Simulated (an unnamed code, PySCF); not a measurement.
# What r²SCAN cost for C3H10N2Si2

C3H10N2Si2 (SMILES N#C[SiH2]CCN[SiH3]) has 17 atoms, and is taken here as neutral and with spin multiplicity 1. An NMR calculation at the PBE0/pcSseg-1 level (183 basis functions) finished in PySCF, on 1 thread of an Arm Neoverse V2.

Neighbour distances include: Si–N 1.72 Å, Si–C 1.87 to 1.90 Å, C–N 1.15 to 1.44 Å, C–C 1.53 Å. Single points, run with the unnamed code. Each run used 2 threads of an Intel Xeon at 2.7 GHz.
- r²SCAN-D4 (def2-SVP, 156 functions; no search from other starts): 4.2 s; energy −808.28137 hartree
- HF (STO-3G, 53 functions): 0.57 s; energy −796.75963 hartree

No cost ratio is given, since the runs differ in settings.

Another geometry was used too. Neighbour distances include: Si–N 1.72 Å, Si–C 1.87 to 1.90 Å, C–N 1.15 to 1.44 Å, C–C 1.54 Å. NMR calculation with field gradients and fields on a grid, run with PySCF 2.14.0 (with in-house routines). Settings: pcSseg-1 (183 functions); density fitting; PBE0. Result: mean C shielding 125.2 ppm, mean H shielding 28.46 ppm, HOMO–LUMO gap 6.64 eV.

The r²SCAN-D4/def2-SVP run was launched with `dft run input.yaml --threads 2 --pin off --max-ram 5220MiB --events-out events.jsonl --progress --plain --runs-dir runs`.

Times are wall-clock times, each measured once on a shared host, where other jobs can slow it. The times of the unnamed code are those of a development build of December 2026. Unless noted, its times include a search for a lower state from other starts. The results hold for the settings shown, and need not be converged.
